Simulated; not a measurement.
# Timings for CHFINaSi: r²SCAN, CCSD(T) and more

CHFINaSi has 6 atoms, and is taken here as neutral and with spin multiplicity 1. A run at the CCSD(T)/def2-SVP level (92 basis functions) finished in 18 s, on 1 thread of an Arm Neoverse V1. Every run below took under a minute.

Neighbour distances include: Si–I 2.52 Å, Na–I 3.20 Å, Na–Si 3.10 Å, Si–F 1.63 Å. Single points, computed with an electronic-structure code. Settings: core potential. Hardware for each run: 1 thread of an Arm Neoverse V1.
- PBE0 (def2-TZVPD, 223 functions; also forces): 20 s; energy −887.80577 hartree, HOMO–LUMO gap 4.07 eV, dipole 6.59 D
- MP2 (def2-TZVPP, 200 functions; 12 frozen orbitals): 11 s; energy −886.63818 hartree, correlation energy −1.20559 hartree
- CCSD(T) (def2-SVP, 92 functions; 12 frozen orbitals): 18 s; energy −885.66555 hartree, correlation energy −0.58324 hartree

No ratio to PBE0/def2-TZVPD is drawn for MP2/def2-TZVPP or CCSD(T)/def2-SVP, since the runs differ in settings.

Another geometry was used too. Neighbour distances include: Si–I 2.59 Å, Na–I 3.12 Å, Na–Si 3.21 Å, Si–F 1.61 Å. Single point, computed with an electronic-structure code. Settings: def2-SVP (92 functions); no search from other starts; core potential. r²SCAN-D4 took 4.2 s on 1 thread of an Arm Neoverse V1. Result: energy −887.80873 hartree.

The CCSD(T)/def2-SVP run was launched with `dft run input.yaml --threads 1 --pin off --max-ram 2610MiB --events-out events.jsonl --progress --plain --runs-dir runs`.

Times are wall-clock times, each measured once on a shared host, where other jobs can slow it. The times of the program are those of a development build of December 2026. Unless noted, its times include a search for a lower state from other starts. Results belong to these settings; their convergence is not shown here.
